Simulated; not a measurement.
# What PBE and PBE0 cost for C4H12Al2Cl2

C4H12Al2Cl2 has 20 atoms, and is taken here as neutral and with spin multiplicity 3, which need not be its ground state. A run at the PBE0-D4/def2-TZVP level (344 basis functions) took 7.0 s, on one NVIDIA H100 GPU and 2 threads of an AMD EPYC 7R13 (Zen 3). Every run below took under ten seconds.

Neighbour distances: Al–Cl 2.34 Å, Al–C 1.94 Å, C–H 1.10 Å. Single points, run with an electronic-structure code. Settings: def2-TZVP (344 functions); unrestricted; no search from other starts. Each one ran with one NVIDIA H100 GPU and 2 threads of an AMD EPYC 7R13 (Zen 3).
- PBE-D4 (started from an earlier run): 3.2 s; energy −1564.14707 hartree
- r²SCAN-D4 (started from an earlier run): 5.5 s; energy −1564.79889 hartree
- PBE0-D4: 7.0 s; energy −1564.27271 hartree

No ratio to PBE-D4 is drawn for r²SCAN-D4 or PBE0-D4, because of different settings or a start from an earlier run.

The PBE0-D4 run was launched with `dft run in.yaml --threads 2 --pin off --events-out ev --progress --plain --max-ram 20480MiB --backend cuda --devices 0, --max-vram 18GiB`.

Times are wall-clock times, each measured once on a host shared with other jobs, which makes it rough. Other jobs may have used the GPU too. The times of the program are those of a development build of December 2026. Results belong to these settings; their convergence is not shown here.
